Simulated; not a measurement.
# C2H7AlBF: results and run times by method

C2H7AlBF has 12 atoms, and is taken here as neutral and with spin multiplicity 1. A run at the CCSD(T)/def2-TZVPP level (264 basis functions) needed 2.2 min, on 4 threads of an AMD EPYC 7R13 (Zen 3).

Neighbour distances include: Al–F 2.07 Å, Al–B 2.12 Å, C–F 1.51 Å, C–C 1.51 Å. Single points, run with an electronic-structure code. Hardware for each run: 4 threads of an AMD EPYC 7R13 (Zen 3).

| Method | Basis | Energy (hartree) | Correlation energy (hartree) | HOMO–LUMO gap (eV) | Dipole (D) | Wall time | Notes |
| --- | --- | --- | --- | --- | --- | --- | --- |
| LDA | def2-TZVPP (264 functions) | −444.83427 | – | 2.48 | – | 1.7 s |  |
| revPBE-D4 | def2-TZVPP (264 functions) | −447.48653 | – | 2.73 | – | 2.7 s |  |
| B97M-V | def2-TZVPP (264 functions) | −447.50936 | – | 3.11 | – | 7.5 s |  |
| r²SCAN-D4 | def2-TZVPP (264 functions) | −447.44754 | – | 3.19 | 3.60 | 4.3 s | also forces |
| HSE06-D4 | def2-TZVPP (264 functions) | −447.22273 | – | 3.99 | – | 3.7 s |  |
| PBE0-D4 | def2-TZVPP (264 functions) | −447.24071 | – | 4.77 | – | 3.6 s |  |
| r²SCANh-D4 | def2-TZVPP (264 functions) | −447.43673 | – | 3.95 | – | 5.0 s |  |
| PBE-QIDH | def2-TZVPP (264 functions) | −447.11697 | – | – | – | 6.0 s | 9 frozen orbitals |
| MP2 | def2-QZVPP (508 functions) | −446.74148 | −0.83214 | – | – | 30 s | 9 frozen orbitals |
| RPA@PBE | def2-TZVPP (264 functions) | −447.15751 | −1.32676 | – | – | 7.5 s | 9 frozen orbitals |
| CCSD(T) | def2-TZVPP (264 functions) | −446.74808 | −0.85522 | – | – | 2.2 min | 9 frozen orbitals |

On like hardware and at like settings, PBE-QIDH/def2-TZVPP took about 3.5 times as long as LDA/def2-TZVPP, RPA@PBE/def2-TZVPP about 4.4 times and CCSD(T)/def2-TZVPP about 77 times. No ratio to LDA/def2-TZVPP is drawn for r²SCAN-D4/def2-TZVPP or MP2/def2-QZVPP, since the runs differ in settings.

Times are wall-clock times, each measured once on a host shared with other jobs, which makes it rough. The times of the program are those of a development build of December 2026. Unless noted, its times include a search for a lower state from other starts. Results belong to these settings; their convergence is not shown here.
